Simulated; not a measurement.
# The cost of calculations on YHg2Cd

The system is a crystal of composition YHg2Cd. A relaxation of cell and atoms at the r²SCAN level (4 atoms, 12×12×12 k mesh) took 1.7 min, on 1 thread of an Arm Neoverse V2. Every run below took under five minutes.

Starting cell: 4 atoms, space group Fm-3m, edges of 5.061 Å, angles of 60°, 22.91 Å³ per atom. Relaxations of cell and atoms, run with an electronic-structure code. Settings: a 12×12×12 k mesh; no spin polarisation.

| Method | Basis | Relaxed volume (Å³/atom) | Gap (eV) | Wall time | Hardware |
| --- | --- | --- | --- | --- | --- |
| PBE | PAW, 420 eV | 23.48 | none | 98 s | 1 thread, Arm Neoverse N1 |
| r²SCAN | PAW, 500 eV | 22.79 | none | 1.7 min | 1 thread, Arm Neoverse V2 |

No ratio is drawn from the two times, since the runs differ in hardware and settings.

The r²SCAN run was launched with `dft run input.yaml --threads 1 --pin off --max-ram 2560MiB --backend cpu --events-out ev --progress --plain --runs-dir out`.

Times are wall-clock times, each measured once on a shared host, where other jobs can slow it. The program was a development build of December 2026, and later builds may differ in speed. The results hold for the settings shown, and need not be converged.
